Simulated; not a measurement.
# C3H9OPSi: results and run times by method

C3H9OPSi (SMILES O=[PH]1CC([SiH3])C1) has 15 atoms, and is taken here as neutral and with spin multiplicity 1. A run at the r²SCAN-D4/def2-SVP level (137 basis functions) needed 1.5 s, on 4 threads of an Arm Neoverse V2. Every run below took under ten seconds.

Neighbour distances include: P–O 1.46 Å, C–P 1.84 Å, Si–C 1.90 Å, C–C 1.55 Å. Single points, run with an electronic-structure code. Hardware for each run: 4 threads of an Arm Neoverse V2.
- r²SCAN-D4 (def2-SVP, 137 functions; no search from other starts): 1.5 s; energy −825.28166 hartree
- HF (STO-3G, 47 functions): 0.14 s; energy −813.70202 hartree

No cost ratio is given, since the runs differ in settings.

The r²SCAN-D4/def2-SVP run was launched with `dft run input.yaml --threads 4 --pin off --max-ram 7830MiB --events-out events.jsonl --progress --plain --runs-dir runs`.

Times are wall-clock times, each measured once on a host shared with other jobs, which makes it rough. The times of the program are those of a development build of December 2026. Unless noted, its times include a search for a lower state from other starts. Results belong to these settings; their convergence is not shown here.
